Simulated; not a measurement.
# The cost of calculations on VB2

The system is a crystal of composition VB2. A relaxation of cell and atoms at the r²SCAN level (3 atoms, 18×18×16 k mesh) took 85 s, on 1 thread of an Arm Neoverse N1.

Starting cell: 3 atoms, space group P6/mmm, edges of 2.988, 2.988 and 3.018 Å, angles of 90°, 90° and 120°, 7.78 Å³ per atom. Relaxations of cell and atoms, computed with an electronic-structure code. Settings: an 18×18×16 k mesh; no spin polarisation.
- PBE (plane waves to 420 eV with PAW): 15 s on 1 thread of an AMD EPYC 9R14 (Zen 4); relaxed volume 7.84 Å³/atom, no gap
- r²SCAN (plane waves to 500 eV with PAW): 85 s on 1 thread of an Arm Neoverse N1; relaxed volume 7.75 Å³/atom, no gap

No ratio is drawn from the two times, since the runs differ in hardware and settings.

The r²SCAN run was launched with `dft run input.yaml --threads 1 --pin off --max-ram 2560MiB --backend cpu --events-out ev --progress --plain --runs-dir out`.

Times are wall-clock times, each measured once on a shared host, where other jobs can slow it. The times of the program are those of a development build of December 2026. The results hold for the settings shown, and need not be converged.
